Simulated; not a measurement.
# C5H5F3N2 at 2 levels of theory: results, times and hardware

C5H5F3N2 (SMILES Cn1cc(C(F)(F)F)cn1) has 15 atoms, and is taken here as neutral and with spin multiplicity 1. A run at the r²SCAN-D4/def2-SVP level (165 basis functions) needed 7.2 s, on 2 threads of an Intel Xeon at 2.5 GHz (Skylake/Cascade Lake).

Neighbour distances include: C–F 1.34 to 1.35 Å, N–N 1.33 Å, C–N 1.31 to 1.43 Å, C–C 1.38 to 1.48 Å. Single points, computed with an electronic-structure code. Each run used 2 threads of an Intel Xeon at 2.5 GHz (Skylake/Cascade Lake).

| Method | Basis | Energy (hartree) | HOMO–LUMO gap (eV) | Wall time | Notes |
| --- | --- | --- | --- | --- | --- |
| r²SCAN-D4 | def2-SVP (165 functions) | −601.82286 | 5.91 | 7.2 s | no search from other starts |
| HF | STO-3G (55 functions) | −591.51359 | – | 1.4 s |  |

No cost ratio is given, since the runs differ in settings.

The r²SCAN-D4/def2-SVP run was launched with `dft run input.yaml --threads 2 --pin off --max-ram 5220MiB --events-out events.jsonl --progress --plain --runs-dir runs`.

Times are wall-clock times, each measured once on a host shared with other jobs, which makes it rough. The times of the program are those of a development build of December 2026. Unless noted, its times include a search for a lower state from other starts. Results belong to these settings; their convergence is not shown here.
